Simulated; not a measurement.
# What PBE and MP2 cost for Be4O3

Be4O3 has 7 atoms, and is taken here as neutral and with spin multiplicity 1. A run at the MP2/def2-TZVP level (169 basis functions) needed 2.3 s, on 4 threads of an Arm Neoverse V2, building on an earlier run. Every run below took under ten seconds.

Neighbour distances: Be–O 1.47 to 1.64 Å, Be–Be 2.13 to 2.26 Å. Single points, run with an electronic-structure code. Settings: def2-TZVP (169 functions); no search from other starts; started from an earlier run. Hardware for each run: 4 threads of an Arm Neoverse V2.
- PBE-D4 (also forces): 1.4 s; energy −284.64921 hartree, HOMO–LUMO gap 1.28 eV, dipole 0.90 D
- r²SCAN-D4: 3.1 s; energy −284.85257 hartree, HOMO–LUMO gap 1.34 eV
- HSE06-D4: 1.8 s; energy −284.63376 hartree, HOMO–LUMO gap 1.62 eV
- PBE0-D4: 1.9 s; energy −284.64773 hartree, HOMO–LUMO gap 2.31 eV
- ωB97M-V: 4.9 s; energy −284.91700 hartree, HOMO–LUMO gap 5.23 eV
- MP2 (3 frozen orbitals): 2.3 s; energy −284.45361 hartree, correlation energy −1.01749 hartree

No ratio to PBE-D4 is drawn for the higher levels, since the runs differ in settings.

The MP2 run was launched with `dft run in.yaml --threads 4 --pin off --events-out ev --progress --plain --max-ram 4787MiB`.

Each time is the wall time of a single run on a shared host, where other jobs can slow it. The program was a development build of December 2026, and later builds may differ in speed. Results belong to these settings; their convergence is not shown here.
